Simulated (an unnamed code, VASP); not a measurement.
# BeSiP2: results and run times by method

The system is a crystal of composition BeSiP2. A run at the G₀W₀@PBE level (4 atoms, 6×6×4 k mesh) needed 55 s in the unnamed code, on 2 threads of an Arm Neoverse V2.

Cell: 4 atoms, space group P-4m2, edges of 3.608, 3.608 and 5.115 Å, angles of 90°, 16.65 Å³ per atom. Single points, run with the unnamed code. Settings: no spin polarisation.

| Method | Basis | k mesh | Gap (eV) | Pressure (GPa) | Largest force (eV/Å) | Wall time | Hardware | Notes |
| --- | --- | --- | --- | --- | --- | --- | --- | --- |
| PBE | PAW, 420 eV | 8×8×6 | 0.97 | 1.1 | 0.203 | 5.0 s | 2 threads, Intel Xeon Platinum 8375C (Ice Lake) | also forces, stress, bands on a path and fields on a grid |
| r²SCAN | PAW, 500 eV | 6×6×4 | 1.22 | 0.0 | 0.002 | 2.5 s | 2 threads, Intel Xeon Platinum 8488C (Sapphire Rapids) | also forces and stress |
| HF | PAW, 420 eV | 6×6×4 | 7.37 | 4.3 | 0.414 | 1.8 min | 2 threads, Intel Xeon Platinum 8375C (Ice Lake) | also forces, stress and bands on a path |
| HSE06 | PAW, 420 eV | 6×6×4 | 1.68 | −0.7 | 0.021 | 90 s | 2 threads, Intel Xeon Platinum 8375C (Ice Lake) | also forces, stress and bands on a path |
| PBE0 | PAW, 420 eV | 6×6×4 | 2.36 | −0.8 | 0.001 | 89 s | 2 threads, Intel Xeon Platinum 8375C (Ice Lake) | also forces, stress and bands on a path |
| G₀W₀@HSE06 | PAW, 420 eV | 4×4×4 | 2.01 | – | – | 2.8 min | 2 threads, Arm Neoverse V2 | 250 empty bands; screening to 140 eV; contour deformation |
| G₀W₀@PBE | PAW, 420 eV | 6×6×4 | 1.58 | – | – | 55 s | 2 threads, Arm Neoverse V2 | 108 empty bands; screening to 80 eV; contour deformation |
| G₀W₀@r²SCAN | PAW, 500 eV | 4×4×4 | 1.85 | – | – | 1.8 min | 2 threads, Arm Neoverse V2 | 250 empty bands; screening to 140 eV; contour deformation |

With matching settings and hardware, PBE0 took about 0.82 times as long as HF. A ratio under one can come from fewer iterations or a quieter host. No ratio to HF is drawn for G₀W₀@HSE06, G₀W₀@PBE or G₀W₀@r²SCAN, since the runs differ in hardware and settings. The 2.01 eV of G₀W₀@HSE06 is a quasiparticle gap; its starting point has 1.69 eV.

The starting cell is the same as above. Relaxation of cell and atoms, computed with VASP 6.6.1. Settings: plane waves to 600 eV with PAW (Be, P, Si); a 4×4×4 k mesh; no spin polarisation. HSE06 result: relaxed volume 16.52 Å³/atom, gap 1.67 eV.

Starting cell: 4 atoms, space group P-4m2, edges of 3.620, 3.620 and 5.128 Å, angles of 90°, 16.80 Å³ per atom. Relaxations of cell and atoms, run with the unnamed code. Settings: a 6×6×4 k mesh; no spin polarisation. Each one ran with 2 threads of an Intel Xeon Platinum 8375C (Ice Lake).

| Method | Basis | Relaxed volume (Å³/atom) | Gap (eV) | Wall time |
| --- | --- | --- | --- | --- |
| LDA | PAW, 420 eV | 16.11 | 0.74 | 7.3 s |
| r²SCAN | PAW, 500 eV | 16.65 | 1.22 | 17 s |

No cost ratio is given, since the runs differ in settings.

The G₀W₀@PBE run was launched with `dft run input.yaml --threads 2 --pin off --max-ram 3686MiB --backend cpu --events-out ev --progress --plain --runs-dir out`.

Times are wall-clock times, each measured once on a host shared with other jobs, which makes it rough. The unnamed code was a development build of December 2026, and later builds may differ in speed. Gaps are read on the k mesh, which can miss the band edges. Results belong to these settings; their convergence is not shown here.
